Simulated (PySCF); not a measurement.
# How long does B3LYP take for CH3ClO2S?

CH3ClO2S (SMILES CS(=O)(=O)Cl) has 8 atoms, and is taken here as neutral and with spin multiplicity 1. An NMR calculation at the B3LYP/pcSseg-2 level (236 basis functions) needed 17 s in PySCF, on 1 thread of an AMD EPYC 7R32. Every run below took under a minute.

Neighbour distances: S–Cl 2.10 Å, S–O 1.44 Å, C–S 1.77 Å, C–H 1.10 Å. NMR calculations, run with PySCF 2.14.0 (with in-house routines). Settings: pcSseg-2 (236 functions); density fitting. Each run used 1 thread of an AMD EPYC 7R32.

| Method | Mean C shielding (ppm) | Mean H shielding (ppm) | HOMO–LUMO gap (eV) | Wall time |
| --- | --- | --- | --- | --- |
| LDA | 120.1 | 27.51 | 4.81 | 26 s |
| PBE | 122.5 | 27.99 | 4.88 | 31 s |
| B3LYP | 122.7 | 28.25 | 6.79 | 17 s |
| PBE0 | 128.9 | 28.15 | 7.36 | 17 s |
| mPW1PW91 | 128.2 | 28.20 | 7.35 | 17 s |

At the same numerical settings on the same kind of machine, PBE0 took about 0.54 times as long as PBE. A ratio under one can come from fewer iterations or a quieter host.

Each time is the wall time of a single run on a shared host, where other jobs can slow it. Results belong to these settings; their convergence is not shown here.
